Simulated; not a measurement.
# C22H26O4: results and run times by method

C22H26O4 (SMILES CCC(CC(C)c1ccc(OC(C)=O)cc1)c1ccc(OC(C)=O)cc1) has 52 atoms, and is taken here as neutral and with spin multiplicity 3, which need not be its ground state. A run at the PBE0-D4/def2-TZVP level (962 basis functions) finished in 20 s, on one NVIDIA H100 GPU and 2 threads of an AMD EPYC 7R13 (Zen 3). Every run below took under a minute.

Neighbour distances: C–O 1.20 to 1.39 Å, C–C 1.39 to 1.54 Å, C–H 1.09 to 1.11 Å. Single points, computed with an electronic-structure code. Settings: def2-TZVP (962 functions); unrestricted; no search from other starts; density fitting. Hardware for each run: one NVIDIA H100 GPU and 2 threads of an AMD EPYC 7R13 (Zen 3).

| Method | Energy (hartree) | Wall time | Notes |
| --- | --- | --- | --- |
| PBE-D4 | −1153.84141 | 15 s | started from an earlier run |
| PBE0-D4 | −1153.92172 | 20 s |  |

No ratio is drawn from the two times, since the runs differ in settings.

The PBE0-D4 run was launched with `dft run in.yaml --threads 2 --pin off --events-out ev --progress --plain --max-ram 32768MiB --backend cuda --devices 0, --max-vram 18GiB`.

Each time is the wall time of a single run on a shared host, where other jobs can slow it. Other jobs may have used the GPU too. The times of the program are those of a development build of December 2026. The results hold for the settings shown, and need not be converged.
